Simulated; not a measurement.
# What r²SCAN and CCSD(T) cost for AlGeSiPH2

AlGeSiPH2 (SMILES [AlH2-]1[Si]2=[Ge]=[P+]12) has 6 atoms, and is taken here as neutral and with spin multiplicity 1. A run at the CCSD(T)/def2-SVP level (96 basis functions) took 21 s, on 1 thread of an Intel Xeon at 2.5 GHz (Skylake/Cascade Lake). Every run below took under a minute.

Neighbour distances include: Ge–P 2.26 Å, Ge–Si 2.39 Å, Si–P 2.29 Å, Al–P 2.44 Å. Single points, run with an electronic-structure code. Hardware for each run: 1 thread of an Intel Xeon at 2.5 GHz (Skylake/Cascade Lake).
- MP2 (def2-TZVPP, 202 functions; 24 frozen orbitals): 30 s; energy −2948.70627 hartree, correlation energy −0.57769 hartree
- CCSD(T) (def2-SVP, 96 functions; 24 frozen orbitals): 21 s; energy −2948.09967 hartree, correlation energy −0.53903 hartree

No cost ratio is given, since the runs differ in settings.

Another geometry was used too. Neighbour distances include: Ge–P 2.23 Å, Ge–Si 2.41 Å, Si–P 2.33 Å, Al–P 2.41 Å. Single point, run with an electronic-structure code. Settings: def2-SVP (96 functions); no search from other starts. r²SCAN-D4 took 6.0 s on 1 thread of an Intel Xeon at 2.5 GHz (Skylake/Cascade Lake). Result: energy −2950.86601 hartree, HOMO–LUMO gap 2.62 eV.

The CCSD(T)/def2-SVP run was launched with `dft run input.yaml --threads 1 --pin off --max-ram 2610MiB --events-out events.jsonl --progress --plain --runs-dir runs`.

Each time is the wall time of a single run on a host shared with other jobs, which makes it rough. The times of the program are those of a development build of December 2026. Unless noted, its times include a search for a lower state from other starts. The results hold for the settings shown, and need not be converged.
